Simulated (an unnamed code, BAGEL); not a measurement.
# What HF and PBE0 cost for C3H3ClO

C3H3ClO has 8 atoms, and is taken here with a charge of +1 and with spin multiplicity 2. A run at the PBE0/def2-TZVPD level (224 basis functions) finished in 16 s in the unnamed code, on 2 threads of an Intel Xeon Platinum 8375C (Ice Lake). Every run below took under a minute.

Neighbour distances: C–Cl 1.71 Å, C–O 1.21 Å, C–C 1.34 to 1.47 Å, C–H 1.09 to 1.13 Å. Single point, computed with the unnamed code. Settings: def2-TZVPD (224 functions); unrestricted. PBE0 took 16 s on 2 threads of an Intel Xeon Platinum 8375C (Ice Lake). Result: energy −650.86798 hartree.

Another geometry was used too. Neighbour distances: C–Cl 1.71 Å, C–O 1.20 Å, C–C 1.33 to 1.46 Å, C–H 1.08 to 1.10 Å. Single point, computed with BAGEL 1.2.2. Settings: def2-SVP (89 functions); unrestricted; density fitting with qzvpp-jkfit. HF took 14 s on 1 thread of an Intel Xeon at 2.5 GHz (Skylake/Cascade Lake). Result: energy −649.04112 hartree.

⟨S²⟩ of the unrestricted determinant reaches 0.99, against 0.75 for a pure spin state.

The PBE0/def2-TZVPD run was launched with `dft run input.yaml --threads 2 --pin off --max-ram 5220MiB --events-out events.jsonl --progress --plain --runs-dir runs`.

Each time is the wall time of a single run on a host shared with other jobs, which makes it rough. The times of the unnamed code are those of a development build of December 2026. Unless noted, its times include a search for a lower state from other starts. The results hold for the settings shown, and need not be converged.
